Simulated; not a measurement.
# C3H3F5 at 2 levels of theory: results, times and hardware

C3H3F5 (SMILES FC(F)CC(F)(F)F) has 11 atoms, and is taken here as neutral and with spin multiplicity 3, which need not be its ground state. A run at the PBE0/def2-SVPD level (199 basis functions) needed 53 s, on 2 threads of an Arm Neoverse V1. Every run below took under a minute.

Neighbour distances: C–F 1.33 to 1.35 Å, C–C 1.51 Å, C–H 1.10 Å. Single point, computed with an electronic-structure code. Settings: def2-SVPD (199 functions); unrestricted. PBE0 took 53 s on 2 threads of an Arm Neoverse V1. Result: energy −613.97778 hartree.

Another geometry was used too. Neighbour distances: C–F 1.33 to 1.35 Å, C–C 1.52 to 1.53 Å, C–H 1.09 to 1.10 Å. Single point, computed with an electronic-structure code. Settings: def2-SVP (127 functions); unrestricted; no search from other starts. r²SCAN-D4 took 6.9 s on 2 threads of an Arm Neoverse V1. Result: energy −614.25608 hartree.

The PBE0/def2-SVPD run was launched with `dft run input.yaml --threads 2 --pin off --max-ram 4350MiB --events-out events.jsonl --progress --plain --runs-dir runs`.

Each time is the wall time of a single run on a host shared with other jobs, which makes it rough. The program was a development build of December 2026, and later builds may differ in speed. Unless noted, its times include a search for a lower state from other starts. The results hold for the settings shown, and need not be converged.
